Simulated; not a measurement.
# What PBE and HSE06 cost for Pt3Se6

The system is a sheet of composition Pt3Se6. A run at the HSE06 level (9 atoms, 8×8×1 k mesh) took 11 min, on 8 threads of an Intel Xeon Platinum 8488C (Sapphire Rapids).

Cell: 9 atoms, edges of 3.727, 3.727 and 49.240 Å, angles of 90°, 90° and 120°. Single points with analysis of states, run with an electronic-structure code. Settings: no spin polarisation. Hardware for each run: 8 threads of an Intel Xeon Platinum 8488C (Sapphire Rapids).

| Method | Basis | k mesh | Gap (eV) | Wall time |
| --- | --- | --- | --- | --- |
| PBE | PAW, 420 eV | 12×12×1 | 0.02 | 9.7 s |
| r²SCAN | PAW, 500 eV | 12×12×1 | 0.12 | 16 s |
| HSE06 | PAW, 420 eV | 8×8×1 | 0.31 | 11 min |

No ratio to PBE is drawn for r²SCAN or HSE06, since the runs differ in settings.

Another structure of this composition, at the start: 9 atoms, edges of 3.727, 3.727 and 30.720 Å, angles of 90°, 90° and 120°. Relaxations of the atoms and part of the cell, computed with an electronic-structure code. Further output: fields on a grid. Settings: a 12×12×1 k mesh; no spin polarisation.

| Method | Basis | Gap (eV) | Wall time | Hardware |
| --- | --- | --- | --- | --- |
| PBE-D3(BJ) | PAW, 420 eV | none | 55 s | 8 threads, Intel Xeon Platinum 8488C (Sapphire Rapids) |
| r²SCAN+rVV10 | PAW, 500 eV | 0.44 | 3.9 min | 8 threads, Intel Xeon Platinum 8259CL (Cascade Lake) |

No ratio is drawn from the two times, since the runs differ in hardware and settings.

The HSE06 run was launched with `dft run input.yaml --threads 8 --pin off --max-ram 28672MiB --backend cpu --events-out ev --progress --plain --runs-dir out`.

Each time is the wall time of a single run on a host shared with other jobs, which makes it rough. The program was a development build of December 2026, and later builds may differ in speed. Gaps are read on the k mesh, which can miss the band edges. The results hold for the settings shown, and need not be converged.
